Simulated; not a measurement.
# C3H4CuFN2: results and run times by method

C3H4CuFN2 has 11 atoms, and is taken here with a charge of +1 and with spin multiplicity 2. A run at the CCSD(T)/def2-SVP level (135 basis functions) took 7.0 s, on one NVIDIA H100 GPU and 2 threads of an AMD EPYC 7R13 (Zen 3), building on an earlier run.

Neighbour distances include: Cu–F 1.76 Å, Cu–C 1.86 Å, C–N 1.35 to 1.38 Å, C–C 1.36 Å. Single points, run with an electronic-structure code. Settings: unrestricted; no search from other starts.
- PBE-D4 (def2-TZVP, 255 functions; started from an earlier run): 27 s on 2 threads of an AMD EPYC 7R13 (Zen 3); energy −1965.88461 hartree
- PBE0-D4 (def2-TZVP, 255 functions): 49 s on 2 threads of an AMD EPYC 7R13 (Zen 3); energy −1965.87813 hartree
- B2PLYP (def2-TZVP, 255 functions; 15 frozen orbitals; started from an earlier run): 30 s on 2 threads of an AMD EPYC 7R13 (Zen 3); energy −1965.92098 hartree
- CCSD(T) (def2-SVP, 135 functions; 15 frozen orbitals; started from an earlier run): 7.0 s on one NVIDIA H100 GPU and 2 threads of an AMD EPYC 7R13 (Zen 3); energy −1963.72186 hartree, correlation energy −1.19187 hartree

No ratio to PBE-D4/def2-TZVP is drawn for PBE0-D4/def2-TZVP, B2PLYP/def2-TZVP or CCSD(T)/def2-SVP, because of different hardware or settings or a start from an earlier run.

The CCSD(T)/def2-SVP run was launched with `dft run in.yaml --threads 2 --pin off --events-out ev --progress --plain --max-ram 22528MiB --backend cuda --devices 0, --max-vram 18GiB`.

Times are wall-clock times, each measured once on a shared host, where other jobs can slow it. Other jobs may have used the GPU too. The program was a development build of December 2026, and later builds may differ in speed. The results hold for the settings shown, and need not be converged.
